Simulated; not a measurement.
# CH4F2GaS at 4 levels of theory: results, times and hardware

CH4F2GaS (SMILES [F][Ga]([F])[CH2][SH2+]) has 9 atoms, and is taken here with a charge of +1 and with spin multiplicity 1. A run at the CCSD(T)/def2-SVP level (112 basis functions) took 12 s, on 2 threads of an Intel Xeon 6975P-C (Granite Rapids). Every run below took under a minute.

Neighbour distances include: Ga–F 1.71 to 1.77 Å, Ga–C 1.98 Å, C–S 1.83 Å, S–H 1.36 to 1.39 Å. Single points, run with an electronic-structure code. Each run used 2 threads of an Intel Xeon 6975P-C (Granite Rapids).

| Method | Basis | Energy (hartree) | Correlation energy (hartree) | HOMO–LUMO gap (eV) | Wall time | Notes |
| --- | --- | --- | --- | --- | --- | --- |
| PBE0 | def2-TZVPD (253 functions) | −2562.51855 | – | 8.07 | 7.8 s | also forces |
| MP2 | def2-TZVPP (239 functions) | −2560.84764 | −1.07246 | – | 5.1 s | 17 frozen orbitals |
| CCSD(T) | def2-SVP (112 functions) | −2559.99013 | −0.90632 | – | 12 s | 17 frozen orbitals |

No ratio to PBE0/def2-TZVPD is drawn for MP2/def2-TZVPP or CCSD(T)/def2-SVP, since the runs differ in settings.

Another geometry was used too. Neighbour distances include: Ga–F 1.72 to 1.77 Å, Ga–C 2.11 Å, C–S 1.82 Å, S–H 1.36 Å. Single point, run with an electronic-structure code. Settings: def2-SVP (112 functions); no search from other starts. r²SCAN-D4 took 1.5 s on 2 threads of an Intel Xeon 6975P-C (Granite Rapids). Result: energy −2562.31771 hartree, HOMO–LUMO gap 5.76 eV.

The CCSD(T)/def2-SVP run was launched with `dft run input.yaml --threads 2 --pin off --max-ram 4350MiB --events-out events.jsonl --progress --plain --runs-dir runs`.

Times are wall-clock times, each measured once on a host shared with other jobs, which makes it rough. The program was a development build of December 2026, and later builds may differ in speed. Unless noted, its times include a search for a lower state from other starts. The results hold for the settings shown, and need not be converged.
